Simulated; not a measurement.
# The cost of calculations on In5Sn

In5Sn has 6 atoms, and is taken here with a charge of −1 and with spin multiplicity 3, which need not be its ground state. A run at the PBE0-D4/def2-TZVP level (300 basis functions) finished in 3.0 min, on 4 threads of an Arm Neoverse V1. Every run below took under five minutes.

Neighbour distances: In–Sn 2.82 to 2.98 Å, In–In 2.90 to 3.51 Å. Single points, run with an electronic-structure code. Settings: def2-TZVP (300 functions); unrestricted; no search from other starts; core potential. Each run used 4 threads of an Arm Neoverse V1.
- PBE-D4 (started from an earlier run): 17 s; energy −1165.28532 hartree
- PBE0-D4: 3.0 min; energy −1165.25727 hartree

No cost ratio is given, since the runs differ in settings. The highest filled level lies above zero in at least one run, where the extra charge is then held only by the finite basis.

The PBE0-D4 run was launched with `dft run in.yaml --threads 4 --pin off --events-out ev --progress --plain --max-ram 6963MiB`.

Each time is the wall time of a single run on a shared host, where other jobs can slow it. The times of the program are those of a development build of December 2026. Results belong to these settings; their convergence is not shown here.
